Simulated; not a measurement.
Cd2Zn46O48 at 2 levels of theory: results, times and hardware

The system is a supercell of composition Cd2Zn46O48. A run at the HSE06 level (96 atoms, 1×1×1 shifted k mesh) finished in 37 s, on one NVIDIA GB200 GPU and 8 threads of an Arm Neoverse V2. Every run below took under a minute.

Cell: 96 atoms, edges of 9.690, 11.189 and 10.429 Å, angles of 90°, 11.78 Å³ per atom. Single points with forces, populations and analysis of states, computed with an electronic-structure code. Settings: a 1×1×1 shifted k mesh; no spin polarisation; symmetry off. Hardware for each run: one NVIDIA GB200 GPU and 8 threads of an Arm Neoverse V2.

Method  Basis        Gap (eV)  Largest force (eV/Å)  Wall time
r²SCAN  PAW, 500 eV  2.16      0.055                 5.2 s
HSE06   PAW, 420 eV  3.41      0.119                 37 s

No ratio is drawn from the two times, since the runs differ in settings.

The HSE06 run was launched with:
    dft run in.yaml --threads 8 --pin off --max-ram 118750MiB --runs-dir r --events-out ev --progress --plain --backend cuda --devices 0, --max-vram 170GiB

Times are wall-clock times, each measured once on a shared host, where other jobs can slow it. Other jobs may have used the GPU too. The times of the program are those of a development build of December 2026. Gaps lie between the cell's highest filled and lowest empty level on the k mesh. Results belong to these settings; their convergence is not shown here.
